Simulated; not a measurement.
How long does HSE06 take for Zn48HO48?

The system is a supercell of composition Zn48HO48. A relaxation of the atoms at the HSE06 level (97 atoms, 1×1×1 shifted k mesh) needed 3.1 min, on one NVIDIA GB300 GPU and 8 threads of an Arm Neoverse V2. Every run below took under five minutes.

Starting cell: 97 atoms, edges of 9.690, 11.189 and 10.429 Å, angles of 90°, 11.66 Å³ per atom. Relaxation of the atoms, run with an electronic-structure code. Further output: populations and analysis of states. Settings: plane waves to 420 eV with PAW; a 1×1×1 shifted k mesh; spin-polarised; symmetry off. HSE06 took 3.1 min on one NVIDIA GB300 GPU and 8 threads of an Arm Neoverse V2. Result: gap 2.51 eV, net moment 1.00 μB.

Starting cell: 97 atoms, edges of 9.690, 11.189 and 10.429 Å, angles of 90°, 11.66 Å³ per atom. Its atoms' positions may differ from those above. Relaxation of the atoms, run with an electronic-structure code. Further output: populations. Settings: plane waves to 420 eV with PAW; a 1×1×1 shifted k mesh; spin-polarised; symmetry off. PBEsol took 10 s on one NVIDIA GB300 GPU and 8 threads of an Arm Neoverse V2. Result: gap 0.69 eV, net moment 1.00 μB.

The HSE06 run was launched with:
    dft run in.yaml --threads 8 --pin off --max-ram 118750MiB --runs-dir r --events-out ev --progress --plain --backend cuda --devices 0,

Each time is the wall time of a single run on a shared host, where other jobs can slow it. Other jobs may have used the GPU too. The program was a development build of December 2026, and later builds may differ in speed. With spin, its times can include a search for a lower state. Gaps lie between the cell's highest filled and lowest empty level on the k mesh. Results belong to these settings; their convergence is not shown here.
